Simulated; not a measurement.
# Timings for CH3NOSi: PBE, CCSD(T) and more

CH3NOSi has 7 atoms, and is taken here with a charge of +1 and with spin multiplicity 2. A run at the CCSD(T)/def2-TZVPP level (177 basis functions) needed 5.0 min, on 4 threads of an Arm Neoverse V1, building on an earlier run. Every run below took under ten minutes.

Neighbour distances: Si–N 1.70 Å, C–O 1.17 Å, C–N 1.19 Å, Si–H 1.48 Å. Single points, computed with an electronic-structure code. Settings: unrestricted; no search from other starts; started from an earlier run. Hardware for each run: 4 threads of an Arm Neoverse V1.
- PBE-D4 (def2-TZVP, 148 functions): 3.3 s; energy −458.76726 hartree
- r²SCAN-D4 (def2-TZVP, 148 functions): 7.5 s; energy −458.98492 hartree
- PBE0-D4 (def2-TZVP, 148 functions): 4.1 s; energy −458.77995 hartree
- CCSD(T) (def2-TZVPP, 177 functions; 8 frozen orbitals): 5.0 min; energy −458.31526 hartree, correlation energy −0.69881 hartree

No ratio to PBE-D4/def2-TZVP is drawn for r²SCAN-D4/def2-TZVP, PBE0-D4/def2-TZVP or CCSD(T)/def2-TZVPP, because of different settings or a start from an earlier run. ⟨S²⟩ of the unrestricted determinant reaches 0.92, against 0.75 for a pure spin state.

The CCSD(T)/def2-TZVPP run was launched with `dft run in.yaml --threads 4 --pin off --events-out ev --progress --plain --max-ram 3916MiB`.

Each time is the wall time of a single run on a shared host, where other jobs can slow it. The program was a development build of December 2026, and later builds may differ in speed. The results hold for the settings shown, and need not be converged.
